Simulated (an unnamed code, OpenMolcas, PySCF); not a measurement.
# BPH4: results and run times by method

BPH4 has 6 atoms, and is taken here with a charge of +1 and with spin multiplicity 2.

Neighbour distances: B–P 1.84 Å, P–H 1.38 Å, B–H 1.17 Å. Single points, computed with the unnamed code. Settings: STO-3G (18 functions); unrestricted. Hardware for each run: 1 thread of an AMD EPYC 7R13 (Zen 3).

| Method | Energy (hartree) | Correlation energy (hartree) | Wall time | Notes |
| --- | --- | --- | --- | --- |
| PBE | −363.87447 | – | 1.1 s |  |
| SVWN5 | −362.47362 | – | 0.60 s |  |
| r²SCAN | −364.06291 | – | 2.7 s |  |
| HF | −363.34508 | – | 0.10 s |  |
| B3LYP | −364.11264 | – | 1.2 s |  |
| PBE0 | −363.94096 | – | 1.3 s |  |
| ωB97M-V | −364.11475 | – | 12 s |  |
| B2PLYP | −363.90443 | – | 1.5 s | 6 frozen orbitals |
| MP2 | −363.40811 | −0.06303 | 0.10 s | 6 frozen orbitals |
| RPA@PBE | −363.49022 | −0.15872 | 1.4 s | 6 frozen orbitals |
| CCSD(T) | −363.43747 | −0.09239 | 0.18 s | 6 frozen orbitals |
| CCSDT | −363.43781 | −0.09273 | 0.58 s | 6 frozen orbitals |
| CCSDT(Q) | −363.43783 | −0.09275 | 0.70 s | 6 frozen orbitals |
| CCSDTQ | −363.43784 | −0.09276 | 19 s | 6 frozen orbitals |
| full CI | −363.43784 | – | 3.6 s | 6 frozen orbitals |

No ratio to PBE is drawn for the higher levels, because of different settings or searches for a lower state. CCSDTQ lies 0.37 millihartree below CCSD(T).

The geometry is the same as above. Single points, run with OpenMolcas 26.06. Settings: STO-3G (18 functions). Each run used 1 thread of an Arm Neoverse V1.

| Method | Energy (hartree) | Notes |
| --- | --- | --- |
| PBE | −363.87447 | unrestricted |
| r²SCAN | −364.06294 | unrestricted |
| HF | −363.34508 | unrestricted |
| B3LYP | −364.11264 | unrestricted |
| CCSD(T) | −363.43747 | 6 frozen orbitals; restricted open-shell |

Another geometry was used too. Neighbour distances: B–P 1.86 Å, P–H 1.42 Å, B–H 1.21 Å. Single points, computed with PySCF 2.14.0 (with in-house routines). Settings: ma-def2-TZVP (100 functions); unrestricted. Each run used 1 thread of an Arm Neoverse V2.

| Method | Energy (hartree) | Correlation energy (hartree) | Notes |
| --- | --- | --- | --- |
| HF | −367.42929 | – | density fitting |
| CAM-B3LYP-D3(BJ) | −368.22134 | – | density fitting |
| MP2 | −367.63854 | −0.20925 | 6 frozen orbitals |
| CCSD(T) | −367.68885 | −0.25955 | 6 frozen orbitals |

No ratio to HF is drawn for CAM-B3LYP-D3(BJ), MP2 or CCSD(T), because of different settings or a very short run. MP2 gives 81 % of the correlation energy of CCSD(T).

The CCSD(T)/STO-3G (OpenMolcas) run was launched with `pymolcas mol.input > mol.log`.

Times are wall-clock times, each measured once on a shared host, where other jobs can slow it. The unnamed code was a development build of December 2026, and later builds may differ in speed. Unless noted, its times include a search for a lower state from other starts. Results belong to these settings; their convergence is not shown here.
